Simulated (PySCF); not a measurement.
# CHHgN: results and run times by method

CHHgN has 4 atoms, and is taken here with a charge of +2 and with spin multiplicity 1. A run at the ωB97X level (65 basis functions) finished in 1.4 s in PySCF, on 2 threads of an Intel Xeon 6975P-C (Granite Rapids), building on an earlier run.

Neighbour distances: Hg–N 2.04 Å, C–N 1.15 Å, C–H 1.10 Å. Single points with forces, run with PySCF 2.14.0. Settings: Hg def2-SVP with ECP60, N def2-SVP, C def2-SVP, H def2-SVP (65 functions); density fitting; started from an earlier run. Each run used 2 threads of an Intel Xeon 6975P-C (Granite Rapids).

| Method | Energy (hartree) | HOMO–LUMO gap (eV) | Wall time |
| --- | --- | --- | --- |
| M06-L | −246.07648 | 4.00 | 1.8 s |
| ωB97X | −245.99124 | 10.53 | 1.4 s |

No ratio is drawn from the two times, because of a start from an earlier run.

The ωB97X run was launched with `OMP_NUM_THREADS=2 python run.py`.

Each time is the wall time of a single run on a shared host, where other jobs can slow it. Results belong to these settings; their convergence is not shown here.
